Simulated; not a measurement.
# Timings for MgSiNH4OF: r²SCAN, CCSD(T) and more

MgSiNH4OF has 9 atoms, and is taken here as neutral and with spin multiplicity 1. A run at the CCSD(T)/def2-SVP level (98 basis functions) took 10 s, on 2 threads of an Arm Neoverse V1. Every run below took under a minute.

Neighbour distances include: Mg–Si 2.71 Å, Si–O 1.62 Å, Mg–F 1.77 Å, Si–N 1.84 Å. Single points, computed with an electronic-structure code. Each one ran with 2 threads of an Arm Neoverse V1.

| Method | Basis | Energy (hartree) | Correlation energy (hartree) | HOMO–LUMO gap (eV) | Dipole (D) | Wall time | Notes |
| --- | --- | --- | --- | --- | --- | --- | --- |
| PBE0 | def2-TZVPD (231 functions) | −721.65102 | – | 7.36 | 4.58 | 9.6 s | also forces |
| MP2 | def2-TZVPP (223 functions) | −720.98508 | −1.03498 | – | – | 4.8 s | 9 frozen orbitals |
| CCSD(T) | def2-SVP (98 functions) | −720.21219 | −0.72906 | – | – | 10 s | 9 frozen orbitals |

No ratio to PBE0/def2-TZVPD is drawn for MP2/def2-TZVPP or CCSD(T)/def2-SVP, since the runs differ in settings.

Another geometry was used too. Neighbour distances include: Mg–Si 2.60 Å, Si–O 1.57 Å, Mg–F 1.71 Å, Si–N 1.84 Å. Single point, computed with an electronic-structure code. Settings: def2-SVP (98 functions); no search from other starts. r²SCAN-D4 took 2.3 s on 2 threads of an Arm Neoverse V1. Result: energy −721.48207 hartree.

The CCSD(T)/def2-SVP run was launched with `dft run input.yaml --threads 2 --pin off --max-ram 4350MiB --events-out events.jsonl --progress --plain --runs-dir runs`.

Times are wall-clock times, each measured once on a shared host, where other jobs can slow it. The program was a development build of December 2026, and later builds may differ in speed. Unless noted, its times include a search for a lower state from other starts. Results belong to these settings; their convergence is not shown here.
